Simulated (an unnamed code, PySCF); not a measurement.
# C4H7NS at 3 levels of theory: results, times and hardware

C4H7NS (SMILES CC(C)(S)C#N) has 13 atoms, and is taken here as neutral and with spin multiplicity 1. A TDDFT calculation at the PBE0/def2-SVPD level (183 basis functions) took 19 s in PySCF, on 1 thread of an Arm Neoverse V2.

Neighbour distances include: C–S 1.87 Å, C–N 1.14 Å, C–C 1.44 to 1.53 Å, S–H 1.33 Å. TDDFT calculations with polarisability, computed with PySCF 2.14.0 (with in-house routines). Settings: density fitting. Each one ran with 1 thread of an Arm Neoverse V2.

| Method | Basis | Lowest singlet excitation (eV) | HOMO–LUMO gap (eV) | Wall time | Notes |
| --- | --- | --- | --- | --- | --- |
| B97-D | IGLO-II (187 functions) | 4.96 | 4.72 | 19 s | 1 singlet and 5 triplets; Tamm–Dancoff |
| PBE0 | def2-SVPD (183 functions) | 5.20 | 6.87 | 19 s | 6 singlets and 2 triplets |

No cost ratio is given, since the runs differ in settings.

Another geometry was used too. Neighbour distances include: C–S 1.87 Å, C–N 1.14 Å, C–C 1.45 to 1.53 Å, S–H 1.33 Å. Single point, run with the unnamed code. Settings: def2-SVP (123 functions); no search from other starts. r²SCAN-D4 result: energy −609.12492 hartree.

The r²SCAN-D4/def2-SVP run was launched with `dft run input.yaml --threads 2 --pin off --max-ram 4350MiB --events-out events.jsonl --progress --plain --runs-dir runs`.

Times are wall-clock times, each measured once on a host shared with other jobs, which makes it rough. Results belong to these settings; their convergence is not shown here.
